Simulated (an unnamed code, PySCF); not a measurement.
# What r²SCAN cost for C3H11PSi2

C3H11PSi2 (SMILES C=C(C)[SiH2][SiH2]P) has 17 atoms, and is taken here as neutral and with spin multiplicity 1.

Neighbour distances include: Si–P 2.24 Å, Si–Si 2.33 Å, Si–C 1.89 Å, C–C 1.33 to 1.50 Å. Single points, computed with the unnamed code. Each run used 4 threads of an Arm Neoverse V1.

| Method | Basis | Energy (hartree) | Wall time | Notes |
| --- | --- | --- | --- | --- |
| r²SCAN-D4 | def2-SVP (151 functions) | −1040.72024 | 3.3 s | no search from other starts |
| HF | STO-3G (53 functions) | −1026.73780 | 0.22 s |  |

No cost ratio is given, since the runs differ in settings.

Another geometry was used too. Neighbour distances include: Si–P 2.25 Å, Si–Si 2.33 Å, Si–C 1.89 Å, C–C 1.33 to 1.50 Å. NMR calculation with field gradients, run with PySCF 2.14.0 (with in-house routines). Settings: pcSseg-1 (178 functions); density fitting; PBE0. Result: mean C shielding 81.8 ppm, mean H shielding 28.35 ppm, HOMO–LUMO gap 6.85 eV.

The r²SCAN-D4/def2-SVP run was launched with `dft run input.yaml --threads 4 --pin off --max-ram 7830MiB --events-out events.jsonl --progress --plain --runs-dir runs`.

Each time is the wall time of a single run on a host shared with other jobs, which makes it rough. The unnamed code was a development build of December 2026, and later builds may differ in speed. Unless noted, its times include a search for a lower state from other starts. Results belong to these settings; their convergence is not shown here.
